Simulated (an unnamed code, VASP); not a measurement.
# Timings for InAl11N12: HSE06

The system is an interface cell of composition InAl11N12. A run at the HSE06 level (24 atoms, 4×4×1 k mesh) needed 14 min in VASP, on one NVIDIA H100 GPU and 4 MPI ranks on an AMD EPYC 7R13 (Zen 3).

Cell: 24 atoms, edges of 3.537, 3.537 and 24.263 Å, angles of 90°, 90° and 120°. Single point with forces and stress, run with VASP 6.6.1. Settings: plane waves to 520 eV with PAW (Al, In_d, N); a 4×4×1 k mesh; no spin polarisation. HSE06 (PRECFOCK = Fast) took 14 min on one NVIDIA H100 GPU and 4 MPI ranks on an AMD EPYC 7R13 (Zen 3). Result: gap 3.80 eV, largest force 0.121 eV/Å.

The time of HSE06 includes a first step with PBE, which took 35 s. A busy host probably lengthened the run of HSE06.

Another structure of this composition, at the start: 24 atoms, edges of 3.537, 3.537 and 27.446 Å, angles of 90°, 90° and 120°. Relaxation of the atoms and part of the cell, computed with the unnamed code. Further output: populations. Settings: plane waves to 420 eV with PAW; a 6×6×1 k mesh; no spin polarisation; PBEsol. Result: gap 2.41 eV.

Each step of the HSE06 run was launched with `mpirun -np 4 vasp_std > vasp.out`.

Each time is the wall time of a single run on a host shared with other jobs, which makes it rough. Other jobs may have used the GPU too. Gaps lie between the cell's highest filled and lowest empty level on the k mesh. The results hold for the settings shown, and need not be converged.
